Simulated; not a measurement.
# C3H2LiN at 2 levels of theory: results, times and hardware

C3H2LiN (SMILES [Li][C]#CC=N) has 7 atoms, and is taken here as neutral and with spin multiplicity 1. A run at the r²SCAN-D4/def2-SVP level (75 basis functions) took 3.0 s, on 1 thread of an Arm Neoverse N1.

Neighbour distances include: C–N 1.27 Å, C–C 1.22 to 1.42 Å, Li–C 1.86 Å, N–H 1.02 Å. Single points, run with an electronic-structure code. Hardware for each run: 1 thread of an Arm Neoverse N1.
- r²SCAN-D4 (def2-SVP, 75 functions; no search from other starts): 3.0 s; energy −177.46741 hartree
- HF (STO-3G, 27 functions): 0.22 s; energy −174.31364 hartree

No cost ratio is given, since the runs differ in settings.

The r²SCAN-D4/def2-SVP run was launched with `dft run input.yaml --threads 1 --pin off --max-ram 2610MiB --events-out events.jsonl --progress --plain --runs-dir runs`.

Each time is the wall time of a single run on a host shared with other jobs, which makes it rough. The times of the program are those of a development build of December 2026. Unless noted, its times include a search for a lower state from other starts. The results hold for the settings shown, and need not be converged.
